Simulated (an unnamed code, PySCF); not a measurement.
# C4HF4N: results and run times by method

C4HF4N (SMILES N#CC(F)=C(F)C(F)F) has 10 atoms, and is taken here as neutral and with spin multiplicity 1. A run at the CCSD(T)/def2-SVP level (131 basis functions) needed 33 s in the unnamed code, on 4 threads of an Arm Neoverse V1.

Neighbour distances: C–F 1.33 to 1.36 Å, C–N 1.16 Å, C–C 1.35 to 1.51 Å, C–H 1.11 Å. Single points, run with the unnamed code. Each run used 4 threads of an Arm Neoverse V1.

| Method | Basis | Energy (hartree) | Correlation energy (hartree) | Wall time | Notes |
| --- | --- | --- | --- | --- | --- |
| MP2 | def2-TZVPP (293 functions) | −606.22371 | −1.78433 | 8.1 s | 9 frozen orbitals |
| CCSD(T) | def2-SVP (131 functions) | −605.15987 | −1.45964 | 33 s | 9 frozen orbitals |

No cost ratio is given, since the runs differ in settings.

Another geometry was used too. Neighbour distances: C–F 1.33 to 1.35 Å, C–N 1.14 Å, C–C 1.34 to 1.51 Å, C–H 1.10 Å. NMR calculation with field gradients, run with PySCF 2.14.0 (with in-house routines). Settings: pcSseg-1 (158 functions); density fitting; PBE0. Result: mean C shielding 51.1 ppm, mean H shielding 25.01 ppm, HOMO–LUMO gap 6.21 eV.

Neighbour distances: C–F 1.33 to 1.35 Å, C–N 1.14 Å, C–C 1.34 to 1.51 Å, C–H 1.10 Å. Single point, run with the unnamed code. Settings: def2-SVP (131 functions); no search from other starts. r²SCAN-D4 took 1.6 s on 4 threads of an Arm Neoverse V1. Result: energy −606.32455 hartree.

The CCSD(T)/def2-SVP run was launched with `dft run input.yaml --threads 4 --pin off --max-ram 7830MiB --events-out events.jsonl --progress --plain --runs-dir runs`.

Times are wall-clock times, each measured once on a shared host, where other jobs can slow it. The times of the unnamed code are those of a development build of December 2026. Unless noted, its times include a search for a lower state from other starts. Results belong to these settings; their convergence is not shown here.
